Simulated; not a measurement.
# Ga3N3H12: results and run times by method

Ga3N3H12 has 18 atoms, and is taken here with a charge of −1 and with spin multiplicity 2. A run at the PBE0-D4/def2-SVP level (198 basis functions) needed 22 s, on 4 threads of an Arm Neoverse V2. Every run below took under a minute.

Neighbour distances: Ga–N 2.01 Å, Ga–H 1.57 to 1.58 Å, N–H 1.02 Å. Single points, run with an electronic-structure code. Settings: def2-SVP (198 functions); unrestricted; no search from other starts. Each one ran with 4 threads of an Arm Neoverse V2.

| Method | Energy (hartree) | Wall time | Notes |
| --- | --- | --- | --- |
| PBE-D4 | −5944.16520 | 11 s | started from an earlier run |
| HF | −5939.23416 | 14 s | started from an earlier run |
| PBE0-D4 | −5944.30443 | 22 s |  |

No ratio to PBE-D4 is drawn for PBE0-D4, since the runs differ in settings. The highest filled level lies above zero in at least one run, where the extra charge is then held only by the finite basis.

The PBE0-D4 run was launched with `dft run in.yaml --threads 4 --pin off --events-out ev --progress --plain --max-ram 4787MiB`.

Times are wall-clock times, each measured once on a host shared with other jobs, which makes it rough. The times of the program are those of a development build of December 2026. The results hold for the settings shown, and need not be converged.
